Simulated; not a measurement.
The cost of calculations on GeSiNH6

GeSiNH6 (SMILES [SiH3][N][GeH3]) has 9 atoms, and is taken here as neutral and with spin multiplicity 2. A run at the CCSD(T)/def2-TZVPP level (205 basis functions) needed 2.6 min, on 4 threads of an Intel Xeon Platinum 8175M (Skylake).

Neighbour distances: Ge–N 1.85 Å, Si–N 1.73 Å, Ge–H 1.54 Å, Si–H 1.49 Å. Single points, computed with an electronic-structure code. Settings: unrestricted. Each run used 4 threads of an Intel Xeon Platinum 8175M (Skylake).

Method     Basis                       Energy (hartree)  Correlation energy (hartree)  Dipole (D)  Wall time  Notes
LDA        def2-TZVPP (205 functions)  −2419.99660       –                             –           1.9 s
BLYP-D4    def2-TZVPP (205 functions)  −2424.86840       –                             –           3.4 s
B97M-V     def2-TZVPP (205 functions)  −2424.36103       –                             –           11 s
r²SCAN-D4  def2-TZVPP (205 functions)  −2424.76321       –                             0.96        7.5 s      also forces
HSE06-D4   def2-TZVPP (205 functions)  −2424.36773       –                             –           7.0 s
LC-ωPBE    def2-TZVPP (205 functions)  −2424.43039       –                             –           8.0 s
PBE0-D4    def2-TZVPP (205 functions)  −2424.37766       –                             –           6.0 s
PBE-QIDH   def2-TZVPP (205 functions)  −2423.95155       –                             –           7.5 s      15 frozen orbitals
MP2        def2-QZVPP (396 functions)  −2423.14553       −0.84325                      –           35 s       15 frozen orbitals
RPA@PBE    def2-TZVPP (205 functions)  −2423.17464       −0.99905                      –           5.5 s      15 frozen orbitals
CCSD(T)    def2-TZVPP (205 functions)  −2422.87269       −0.62499                      –           2.6 min    15 frozen orbitals

No ratio to LDA/def2-TZVPP is drawn for the higher levels, because of different settings or searches for a lower state.

The CCSD(T)/def2-TZVPP run was launched with:
    dft run in.yaml --threads 4 --pin off --events-out ev --progress --plain --max-ram 10444MiB

Times are wall-clock times, each measured once on a shared host, where other jobs can slow it. The times of the program are those of a development build of December 2026. Unless noted, its times include a search for a lower state from other starts. The results hold for the settings shown, and need not be converged.
